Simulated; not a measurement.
# Timings for C2H2P: r²SCAN, CCSD(T) and more

C2H2P (SMILES C1=[P+]=C1) has 5 atoms, and is taken here with a charge of +1 and with spin multiplicity 1. A run at the CCSD(T)/def2-TZVPP level (132 basis functions) took 15 s, on 1 thread of an AMD EPYC (Zen 3). Every run below took under a minute.

Neighbour distances: C–P 1.73 Å, C–C 1.35 Å, C–H 1.10 Å. Single points, computed with an electronic-structure code. Each one ran with 1 thread of an AMD EPYC (Zen 3).
- PBE0 (def2-TZVPD, 135 functions; also forces): 7.5 s; energy −418.21130 hartree, HOMO–LUMO gap 6.40 eV
- CCSD(T) (def2-TZVPP, 132 functions; 7 frozen orbitals): 15 s; energy −417.80624 hartree, correlation energy −0.46084 hartree

No cost ratio is given, since the runs differ in settings.

Another geometry was used too. Neighbour distances: C–P 1.75 Å, C–C 1.35 Å, C–H 1.07 Å. Single point, run with an electronic-structure code. Settings: def2-SVP (56 functions); no search from other starts. r²SCAN-D4 took 2.0 s on 1 thread of an AMD EPYC (Zen 3). Result: energy −418.15150 hartree, HOMO–LUMO gap 4.47 eV.

The CCSD(T)/def2-TZVPP run was launched with `dft run input.yaml --threads 1 --pin off --max-ram 2610MiB --events-out events.jsonl --progress --plain --runs-dir runs`.

Times are wall-clock times, each measured once on a host shared with other jobs, which makes it rough. The program was a development build of December 2026, and later builds may differ in speed. Unless noted, its times include a search for a lower state from other starts. Results belong to these settings; their convergence is not shown here.
